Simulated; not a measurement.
# The cost of calculations on C28H42O7

C28H42O7 has 77 atoms, and is taken here with a charge of +1 and with spin multiplicity 2. A run at the PBE0-D4/def2-SVP level (700 basis functions) finished in 23 s, on one NVIDIA H100 GPU and 2 threads of an AMD EPYC 7R13 (Zen 3). Every run below took under a minute.

Neighbour distances: C–O 1.22 to 1.48 Å, C–C 1.40 to 1.57 Å, C–H 1.10 to 1.11 Å. Single points, computed with an electronic-structure code. Settings: def2-SVP (700 functions); unrestricted; no search from other starts; density fitting. Each one ran with one NVIDIA H100 GPU and 2 threads of an AMD EPYC 7R13 (Zen 3).
- PBE-D4 (started from an earlier run): 14 s; energy −1615.48425 hartree
- HF (started from an earlier run): 11 s; energy −1607.29561 hartree
- PBE0-D4: 23 s; energy −1615.58949 hartree

No ratio to PBE-D4 is drawn for PBE0-D4, since the runs differ in settings.

The PBE0-D4 run was launched with `dft run in.yaml --threads 2 --pin off --events-out ev --progress --plain --max-ram 22528MiB --backend cuda --devices 0, --max-vram 18GiB`.

Times are wall-clock times, each measured once on a shared host, where other jobs can slow it. Other jobs may have used the GPU too. The times of the program are those of a development build of December 2026. The results hold for the settings shown, and need not be converged.
